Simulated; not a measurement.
# CHOS at 6 levels of theory: results, times and hardware

CHOS has 4 atoms, and is taken here as neutral and with spin multiplicity 2. A run at the CCSD(T)/def2-TZVPP level (118 basis functions) finished in 25 s, on 2 threads of an Arm Neoverse V1. Every run below took under a minute.

Neighbour distances: C–O 1.12 Å, S–H 1.35 Å. No bond of normal length joins CO and HS, which come within 3.03 Å. Single points, computed with an electronic-structure code. Settings: def2-TZVPP (118 functions); unrestricted. Each run used 2 threads of an Arm Neoverse V1.
- PBE-D4: 8.5 s; energy −511.81407 hartree
- r²SCAN-D4: 24 s; energy −512.02454 hartree
- B3LYP-D4: 6.0 s; energy −512.13966 hartree
- PBE0-D4: 8.5 s; energy −511.84553 hartree
- ωB97M-V: 18 s; energy −512.06597 hartree
- CCSD(T) (7 frozen orbitals): 25 s; energy −511.44117 hartree, correlation energy −0.55645 hartree

No ratio to PBE-D4 is drawn for the higher levels, because of different settings or searches for a lower state.

The CCSD(T) run was launched with `dft run in.yaml --threads 2 --pin off --events-out ev --progress --plain --max-ram 4352MiB`.

Each time is the wall time of a single run on a host shared with other jobs, which makes it rough. The times of the program are those of a development build of December 2026. Unless noted, its times include a search for a lower state from other starts. Results belong to these settings; their convergence is not shown here.
